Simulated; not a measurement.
# How long does r²SCAN take for C4H10CaO?

C4H10CaO has 16 atoms, and is taken here as neutral and with spin multiplicity 1. A run at the r²SCAN-D4/def2-SVP level (144 basis functions) finished in 10 s, on 2 threads of an AMD EPYC (Zen 3).

Neighbour distances include: Ca–O 1.90 Å, Ca–C 2.58 to 3.03 Å, C–O 1.36 Å, C–C 1.52 to 1.54 Å. Single points, computed with an electronic-structure code. Each one ran with 2 threads of an AMD EPYC (Zen 3).
- r²SCAN-D4 (def2-SVP, 144 functions; no search from other starts): 10 s; energy −910.80615 hartree
- HF (STO-3G, 48 functions): 2.3 s; energy −899.10815 hartree

No ratio is drawn from the two times, since the runs differ in settings.

The r²SCAN-D4/def2-SVP run was launched with `dft run input.yaml --threads 2 --pin off --max-ram 4350MiB --events-out events.jsonl --progress --plain --runs-dir runs`.

Times are wall-clock times, each measured once on a host shared with other jobs, which makes it rough. The program was a development build of December 2026, and later builds may differ in speed. Unless noted, its times include a search for a lower state from other starts. Results belong to these settings; their convergence is not shown here.
